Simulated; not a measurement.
# The cost of calculations on SiN2H7O

SiN2H7O (SMILES N[NH3+].O=[SiH2]) has 11 atoms, and is taken here with a charge of +1 and with spin multiplicity 1. A run at the r²SCAN-D4/def2-SVP level (95 basis functions) needed 1.7 s, on 2 threads of an Arm Neoverse V2. Every run below took under ten seconds.

Neighbour distances: Si–O 1.53 Å, N–N 1.44 Å, Si–H 1.45 Å, N–H 1.02 to 1.11 Å. No bond of normal length joins N2H5 and SiH2O, which come within 1.46 Å. Single points, run with an electronic-structure code. Each run used 2 threads of an Arm Neoverse V2.

| Method | Basis | Energy (hartree) | HOMO–LUMO gap (eV) | Wall time | Notes |
| --- | --- | --- | --- | --- | --- |
| r²SCAN-D4 | def2-SVP (95 functions) | −477.78860 | 4.11 | 1.7 s | no search from other starts |
| HF | STO-3G (31 functions) | −470.74044 | – | 0.12 s |  |

No cost ratio is given, since the runs differ in settings.

The r²SCAN-D4/def2-SVP run was launched with `dft run input.yaml --threads 2 --pin off --max-ram 4350MiB --events-out events.jsonl --progress --plain --runs-dir runs`.

Times are wall-clock times, each measured once on a host shared with other jobs, which makes it rough. The program was a development build of December 2026, and later builds may differ in speed. Unless noted, its times include a search for a lower state from other starts. Results belong to these settings; their convergence is not shown here.
